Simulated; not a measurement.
# CHGeSi at 11 levels of theory: results, times and hardware

CHGeSi has 4 atoms, and is taken here with a charge of +1 and with spin multiplicity 5, which need not be its ground state. A run at the CCSDT(Q)/cc-pVDZ level (64 basis functions) needed 96 s, on 1 thread of an Arm Neoverse V1. Every run below took under five minutes.

Neighbour distances: Ge–Si 2.33 Å, Ge–C 1.90 Å, Si–H 1.54 Å. Single points, computed with an electronic-structure code. Each one ran with 1 thread of an Arm Neoverse V1.

| Method | Basis | Energy (hartree) | Correlation energy (hartree) | Wall time | Notes |
| --- | --- | --- | --- | --- | --- |
| PBE | cc-pVDZ (64 functions) | −2404.09205 | – | 12 s | unrestricted |
| r²SCAN | cc-pVDZ (64 functions) | −2404.54082 | – | 12 s | unrestricted; also forces |
| HF | cc-pVDZ (64 functions) | −2402.22554 | – | 6.5 s | unrestricted |
| B3LYP | cc-pVDZ (64 functions) | −2404.66001 | – | 4.7 s | unrestricted |
| HSE06 | cc-pVDZ (64 functions) | −2404.15860 | – | 5.5 s | unrestricted |
| ωB97X-V | cc-pVDZ (64 functions) | −2404.32072 | – | 18 s | unrestricted |
| B2PLYP | cc-pVDZ (64 functions) | −2404.01265 | – | 6.5 s | 20 frozen orbitals; unrestricted |
| MP2 | 6-31G (53 functions) | −2402.18595 | −0.32948 | 4.3 s | no frozen orbitals; unrestricted |
| RPA@PBE | cc-pVDZ (64 functions) | −2402.60291 | −0.43385 | 18 s | 20 frozen orbitals; unrestricted |
| CCSD | cc-pVDZ (64 functions) | −2402.48603 | −0.26378 | 49 s | 15 frozen orbitals; restricted open-shell; also forces |
| CCSDT(Q) | cc-pVDZ (64 functions) | −2402.48641 | −0.26086 | 96 s | 20 frozen orbitals; unrestricted |

No ratio to PBE/cc-pVDZ is drawn for the higher levels, because of different settings or searches for a lower state. The T1 diagnostic reaches 0.070, so coupled cluster is less dependable here than usual.

The CCSDT(Q)/cc-pVDZ run was launched with `dft run in.yaml --threads 1 --pin off --events-out ev --progress --plain --max-ram 2393MiB`.

Times are wall-clock times, each measured once on a host shared with other jobs, which makes it rough. The program was a development build of December 2026, and later builds may differ in speed. Unless noted, its times include a search for a lower state from other starts. Results belong to these settings; their convergence is not shown here.
